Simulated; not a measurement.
# What PBE and CCSD(T) cost for C2H2OS

C2H2OS has 6 atoms, and is taken here as neutral and with spin multiplicity 1. A run at the CCSD(T)/def2-TZVPP level (163 basis functions) took 30 s, on 2 threads of an Arm Neoverse V1. Every run below took under a minute.

Neighbour distances: C–S 1.63 Å, C–O 1.17 Å, C–C 1.28 Å, S–H 1.38 Å. Single points, run with an electronic-structure code. Settings: def2-TZVPP (163 functions). Hardware for each run: 2 threads of an Arm Neoverse V1.
- PBE-D4: 1.4 s; energy −550.45820 hartree
- r²SCAN-D4: 3.0 s; energy −550.68533 hartree
- B3LYP-D4: 2.0 s; energy −550.81458 hartree
- PBE0-D4: 1.9 s; energy −550.47915 hartree, HOMO–LUMO gap 5.64 eV
- ωB97M-V: 6.0 s; energy −550.71074 hartree
- CCSD(T) (8 frozen orbitals): 30 s; energy −550.00686 hartree, correlation energy −0.77505 hartree

At the same numerical settings on the same kind of machine, r²SCAN-D4 took about 2.2 times as long as PBE-D4, ωB97M-V about 4.5 times and CCSD(T) about 22 times.

The CCSD(T) run was launched with `dft run in.yaml --threads 2 --pin off --events-out ev --progress --plain --max-ram 4352MiB`.

Times are wall-clock times, each measured once on a host shared with other jobs, which makes it rough. The program was a development build of December 2026, and later builds may differ in speed. Unless noted, its times include a search for a lower state from other starts. Results belong to these settings; their convergence is not shown here.
